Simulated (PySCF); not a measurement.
# C4H5BS2 at 3 levels of theory: results, times and hardware

C4H5BS2 (SMILES C#CB1SCCS1) has 12 atoms, and is taken here as neutral and with spin multiplicity 1. An NMR calculation at the PBE0/pcSseg-1 level (158 basis functions) needed 13 s in PySCF, on 1 thread of an Arm Neoverse V2. Every run below took under a minute.

Neighbour distances include: C–S 1.84 Å, B–S 1.80 Å, C–C 1.20 to 1.51 Å, B–C 1.50 Å. NMR calculations, run with PySCF 2.14.0 (with in-house routines). Settings: density fitting. Each one ran with 1 thread of an Arm Neoverse V2.

| Method | Basis | Mean C shielding (ppm) | Mean H shielding (ppm) | HOMO–LUMO gap (eV) | Wall time | Notes |
| --- | --- | --- | --- | --- | --- | --- |
| PBE0 | pcSseg-1 (158 functions) | 112.6 | 28.37 | 5.53 | 13 s | also field gradients |
| WP04 | pcSseg-1 (158 functions) | 102.7 | 28.79 | 4.71 | 15 s | also field gradients and a triplet excitation |
| X3LYP | def2-SVPD (194 functions) | 122.9 | 28.29 | 5.18 | 17 s | continuum solvent, tetrahydrofuran |

No ratio to PBE0/pcSseg-1 is drawn for WP04/pcSseg-1 or X3LYP/def2-SVPD, since the runs differ in settings.

Each time is the wall time of a single run on a shared host, where other jobs can slow it. Results belong to these settings; their convergence is not shown here.
